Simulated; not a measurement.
# How long does CCSDT(Q) take for CH2Mn?

CH2Mn has 4 atoms, and is taken here with a charge of +1 and with spin multiplicity 7, which need not be its ground state. A run at the CCSDT(Q)/def2-SVP level (55 basis functions) needed 78 s, on 1 thread of an Arm Neoverse V1. Every run below took under five minutes.

Neighbour distances: Mn–C 2.01 Å, C–H 1.10 Å. Single points, run with an electronic-structure code. Settings: def2-SVP (55 functions). Each run used 1 thread of an Arm Neoverse V1.

| Method | Energy (hartree) | Correlation energy (hartree) | Wall time | Notes |
| --- | --- | --- | --- | --- |
| PBE | −1189.45573 | – | 4.5 s | unrestricted |
| revPBE | −1189.64497 | – | 4.5 s | unrestricted |
| r²SCAN | −1189.72188 | – | 10 s | unrestricted |
| HF | −1188.38676 | – | 1.4 s | unrestricted |
| B3LYP | −1189.78322 | – | 3.1 s | unrestricted |
| PBE0 | −1189.50035 | – | 3.6 s | unrestricted |
| ωB97M-V | −1189.66093 | – | 14 s | unrestricted |
| B2PLYP | −1189.43085 | – | 3.6 s | 10 frozen orbitals; unrestricted |
| RPA@PBE | −1188.70995 | −0.36868 | 9.1 s | 10 frozen orbitals; unrestricted |
| MRCISD+Q(12,11) | −1188.60113 | – | 30 s | frozen core; restricted open-shell |
| CCSD(T) | −1188.60317 | −0.21642 | 11 s | 10 frozen orbitals; unrestricted |
| CCSDT(Q) | −1188.60447 | −0.21771 | 78 s | 10 frozen orbitals; unrestricted |

No ratio to PBE is drawn for the higher levels, because of different settings or searches for a lower state. CCSDT(Q) lies 1.30 millihartree below CCSD(T).

The CCSDT(Q) run was launched with `dft run in.yaml --threads 1 --pin off --events-out ev --progress --plain --max-ram 2393MiB`.

Times are wall-clock times, each measured once on a shared host, where other jobs can slow it. The times of the program are those of a development build of December 2026. Unless noted, its times include a search for a lower state from other starts. Results belong to these settings; their convergence is not shown here.
